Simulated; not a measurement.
# C2H9BN at 10 levels of theory: results, times and hardware

C2H9BN has 13 atoms, and is taken here with a charge of −1 and with spin multiplicity 1. A run at the CCSD(T)/def2-TZVPD level (229 basis functions) took 5.8 min, on 4 threads of an Arm Neoverse V2, building on an earlier run. Every run below took under ten minutes.

Neighbour distances: C–N 1.43 Å, B–N 1.55 Å, C–H 1.10 to 1.12 Å, B–H 1.25 to 1.27 Å. Single points, computed with an electronic-structure code. Settings: def2-TZVPD (229 functions); no search from other starts; started from an earlier run. Hardware for each run: 4 threads of an Arm Neoverse V2.

| Method | Energy (hartree) | Correlation energy (hartree) | HOMO–LUMO gap (eV) | Wall time | Notes |
| --- | --- | --- | --- | --- | --- |
| LDA | −159.78273 | – | 2.70 | 1.1 s |  |
| BLYP-D4 | −161.23346 | – | 2.56 | 2.4 s |  |
| r²SCAN-D4 | −161.20240 | – | 3.44 | 3.6 s |  |
| HF | −160.14426 | – | 8.48 | 0.95 s |  |
| BHLYP-D4 | −161.20789 | – | 5.77 | 2.7 s |  |
| LC-ωPBE | −161.20680 | – | 7.91 | 2.4 s |  |
| PBE0-D4 | −161.10693 | – | 4.27 | 2.4 s |  |
| PBE-QIDH | −161.07103 | – | – | 4.5 s | 4 frozen orbitals |
| RPA@PBE | −161.30194 | −1.20075 | – | 5.5 s | 4 frozen orbitals |
| CCSD(T) | −160.93127 | −0.78700 | – | 5.8 min | 4 frozen orbitals |

No ratio to LDA is drawn for the higher levels, because of a start from an earlier run. The highest filled level lies above zero in at least one run, where the extra charge is then held only by the finite basis.

The CCSD(T) run was launched with `dft run in.yaml --threads 4 --pin off --events-out ev --progress --plain --max-ram 3916MiB`.

Times are wall-clock times, each measured once on a host shared with other jobs, which makes it rough. The times of the program are those of a development build of December 2026. Results belong to these settings; their convergence is not shown here.
